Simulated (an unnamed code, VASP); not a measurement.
# AgTlTe2: results and run times by method

The system is a crystal of composition AgTlTe2. A run at the HSE06 level (4 atoms, 6×6×2 k mesh) took 1.7 min in the unnamed code, on 4 threads of an Arm Neoverse N1.

Cell: 4 atoms, space group P3m1, edges of 4.658, 4.658 and 7.548 Å, angles of 90°, 90° and 120°, 35.46 Å³ per atom. Single points with forces and stress, run with the unnamed code. Settings: no spin polarisation.

| Method | Basis | k mesh | Gap (eV) | Pressure (GPa) | Largest force (eV/Å) | Wall time | Hardware | Notes |
| --- | --- | --- | --- | --- | --- | --- | --- | --- |
| PBE | PAW, 420 eV | 6×6×4 | none | 1.1 | 0.157 | 8.4 s | 2 threads, Arm Neoverse V1 | also bands on a path |
| PBEsol | PAW, 420 eV | 6×6×2 | none | −1.3 | 0.167 | 3.6 s | 4 threads, Arm Neoverse N1 |  |
| r²SCAN | PAW, 500 eV | 6×6×4 | none | 0.0 | 0.003 | 13 s | 2 threads, Arm Neoverse V1 |  |
| HSE06 | PAW, 420 eV | 6×6×2 | none | −0.2 | 0.277 | 1.7 min | 4 threads, Arm Neoverse N1 |  |
| PBE0 | PAW, 420 eV | 6×6×2 | none | −0.3 | 0.347 | 6.0 min | 2 threads, Intel Xeon at 2.5 GHz (Skylake/Cascade Lake) |  |

With matching settings and hardware, HSE06 took about 29 times as long as PBEsol. No ratio to PBEsol is drawn for r²SCAN or PBE0, since the runs differ in hardware or settings.

Starting cell: 4 atoms, space group P3m1, edges of 4.707, 4.707 and 7.615 Å, angles of 90°, 90° and 120°, 36.52 Å³ per atom. Relaxations of cell and atoms, run with VASP 6.6.1. Settings: a 6×6×4 k mesh; no spin polarisation. Hardware for each run: 1 MPI rank on an Intel Xeon.

| Method | Basis | Relaxed volume (Å³/atom) | Gap (eV) |
| --- | --- | --- | --- |
| LDA | PAW (Ag, Te, Tl_d), 500 eV | 32.95 | none |
| r²SCAN | PAW (Ag, Te, Tl_d), 550 eV | 35.38 | none |

The HSE06 run was launched with `dft run input.yaml --threads 4 --pin off --max-ram 3686MiB --backend cpu --events-out ev --progress --plain --runs-dir out`.

Each time is the wall time of a single run on a shared host, where other jobs can slow it. The unnamed code was a development build of December 2026, and later builds may differ in speed. Results belong to these settings; their convergence is not shown here.
